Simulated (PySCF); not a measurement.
# What CAM-B3LYP and PBE0 cost for C3HO2S

C3HO2S (SMILES O=C([O-])C=C=S) has 7 atoms, and is taken here with a charge of −1 and with spin multiplicity 1. A TDDFT calculation at the PBE0/def2-SVPD level (141 basis functions) needed 45 s in PySCF, on 1 thread of an Intel Xeon at 2.5 GHz.

Neighbour distances: C–S 1.60 Å, C–O 1.21 Å, C–C 1.26 to 1.70 Å, C–H 1.07 Å. TDDFT calculations with polarisability, run with PySCF 2.14.0 (with in-house routines). Settings: def2-SVPD (141 functions); density fitting. Each run used 1 thread of an Intel Xeon at 2.5 GHz.
- CAM-B3LYP (3 singlets and 2 triplets): 63 s; lowest singlet excitation 2.54 eV, HOMO–LUMO gap 6.52 eV
- PBE0 (6 singlets and 2 triplets): 45 s; lowest singlet excitation 2.63 eV, HOMO–LUMO gap 4.28 eV

No ratio is drawn from the two times, since the runs differ in settings. A busy host probably lengthened the runs of CAM-B3LYP and PBE0.

Each time is the wall time of a single run on a shared host, where other jobs can slow it. Results belong to these settings; their convergence is not shown here.
